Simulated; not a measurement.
# Timings for C2H7InSn: RPBE and B97M-V

C2H7InSn has 11 atoms, and is taken here with a charge of +1 and with spin multiplicity 2. A run at the B97M-V/def2-mTZVP level (131 basis functions) finished in 10 s, on 4 threads of an Intel Xeon Platinum 8488C (Sapphire Rapids).

Neighbour distances include: In–Sn 2.72 Å, Sn–C 2.15 to 2.22 Å, In–C 2.17 Å, Sn–H 1.72 Å. Single points, computed with an electronic-structure code. Settings: unrestricted; core potential. Each one ran with 4 threads of an Intel Xeon Platinum 8488C (Sapphire Rapids).

| Method | Basis | Energy (hartree) | Wall time | Notes |
| --- | --- | --- | --- | --- |
| RPBE | def2-TZVPD (249 functions) | −484.70005 | 2.1 s | no search from other starts |
| B97M-V | def2-mTZVP (131 functions) | −484.53773 | 10 s | also forces |

No ratio is drawn from the two times, since the runs differ in settings.

The B97M-V/def2-mTZVP run was launched with `dft run in.yaml --threads 4 --pin off --events-out ev --progress --plain --max-ram 10444MiB`.

Each time is the wall time of a single run on a shared host, where other jobs can slow it. The program was a development build of December 2026, and later builds may differ in speed. Unless noted, its times include a search for a lower state from other starts. Results belong to these settings; their convergence is not shown here.
